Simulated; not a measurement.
Na4: results and run times by method

Na4 has 4 atoms, and is taken here as neutral and with spin multiplicity 1. A run at the CCSD(T)/def2-TZVPPD level (140 basis functions) finished in 20 s, on 4 threads of an Intel Xeon Platinum 8259CL (Cascade Lake), building on an earlier run. Every run below took under a minute.

Neighbour distances: Na–Na 3.35 to 3.63 Å. Single points, computed with an electronic-structure code. Settings: no search from other starts; started from an earlier run. Each run used 4 threads of an Intel Xeon Platinum 8259CL (Cascade Lake).

Method   Basis                        Energy (hartree)  Correlation energy (hartree)  HOMO–LUMO gap (eV)  Wall time  Notes
PBE      def2-TZVPD (140 functions)   −648.70509        –                             0.30                1.7 s
r²SCAN   def2-TZVPD (140 functions)   −649.02928        –                             0.46                2.7 s
PBE0     def2-TZVPD (140 functions)   −648.75797        –                             1.13                1.6 s
CCSD(T)  def2-TZVPPD (140 functions)  −648.15099        −0.74553                      –                   20 s       4 frozen orbitals

No ratio to PBE/def2-TZVPD is drawn for r²SCAN/def2-TZVPD, PBE0/def2-TZVPD or CCSD(T)/def2-TZVPPD, because of different settings or a start from an earlier run.

The CCSD(T)/def2-TZVPPD run was launched with:
    dft run in.yaml --threads 4 --pin off --events-out ev --progress --plain --max-ram 3916MiB

Each time is the wall time of a single run on a shared host, where other jobs can slow it. The times of the program are those of a development build of December 2026. Results belong to these settings; their convergence is not shown here.
